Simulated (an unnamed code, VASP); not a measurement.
# Pd3Zn at 2 levels of theory: results, times and hardware

The system is a crystal of composition Pd3Zn. A run at the r²SCAN level (4 atoms, 14×14×14 k mesh) needed 13 min in VASP, with 1 MPI rank on an Intel Xeon 6975P-C (Granite Rapids).

Starting cell: 4 atoms, space group I4/mmm, edges of 4.718 Å, angles of 131.1°, 131.1° and 71.7°, 14.60 Å³ per atom. Relaxation of cell and atoms, run with the unnamed code. Settings: plane waves to 420 eV with PAW; a 6×6×6 k mesh; no spin polarisation; PBE on 1 thread of an Intel Xeon 6975P-C (Granite Rapids). Result: relaxed volume 15.01 Å³/atom, no gap.

Another cell: 4 atoms, space group I4/mmm, edges of 4.714 Å, angles of 131.1°, 131.1° and 71.7°, 14.56 Å³ per atom. Single point with forces and stress, run with VASP 6.6.1. Settings: plane waves to 520 eV with PAW (Pd, Zn); a 14×14×14 k mesh; no spin polarisation. r²SCAN took 13 min with 1 MPI rank on an Intel Xeon 6975P-C (Granite Rapids). Result: no gap, pressure 0.5 GPa.

The time of r²SCAN includes a first step with PBE, which took 2.8 min.

Each step of the r²SCAN run was launched with `mpirun -np 1 vasp_std > vasp.out`.

Times are wall-clock times, each measured once on a host shared with other jobs, which makes it rough. The unnamed code was a development build of December 2026. The results hold for the settings shown, and need not be converged.
